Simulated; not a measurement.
# Timings for Ga32CN31: PBEsol and HSE06

The system is a supercell of composition Ga32CN31 with a charge of +1 per cell. A run at the HSE06 level (64 atoms, 1×1×1 shifted k mesh) took 29 s, on one NVIDIA GB200 GPU and 8 threads of an Arm Neoverse V2. Every run below took under a minute.

Cell: 64 atoms, edges of 8.996 Å, angles of 90°, 11.38 Å³ per atom. Single point with forces, populations and analysis of states, run with an electronic-structure code. Settings: plane waves to 420 eV with PAW; a 1×1×1 shifted k mesh; spin-polarised; symmetry off. HSE06 took 29 s on one NVIDIA GB200 GPU and 8 threads of an Arm Neoverse V2. Result: gap 0.90 eV, largest force 0.886 eV/Å, net moment 2.00 μB.

At one k point in this cell, the results of HSE06 may be off. The forces show that the atoms are well away from equilibrium.

Starting cell: 64 atoms, edges of 8.996 Å, angles of 90°, 11.38 Å³ per atom. Its atoms' positions may differ from those above. Relaxation of the atoms, run with an electronic-structure code. Further output: populations. Settings: plane waves to 420 eV with PAW; a 1×1×1 shifted k mesh; no spin polarisation; symmetry off. PBEsol took 4.1 s on one NVIDIA GB200 GPU and 8 threads of an Arm Neoverse V2. Result: no gap.

The HSE06 run was launched with `dft run in.yaml --threads 8 --pin off --max-ram 118750MiB --runs-dir r --events-out ev --progress --plain --backend cuda --devices 0, --max-vram 170GiB`.

Each time is the wall time of a single run on a host shared with other jobs, which makes it rough. Other jobs may have used the GPU too. The times of the program are those of a development build of December 2026. With spin, its times can include a search for a lower state. Gaps lie between the cell's highest filled and lowest empty level on the k mesh. The 1×1×1 mesh is coarse, and a denser one would cost more. Results belong to these settings; their convergence is not shown here.
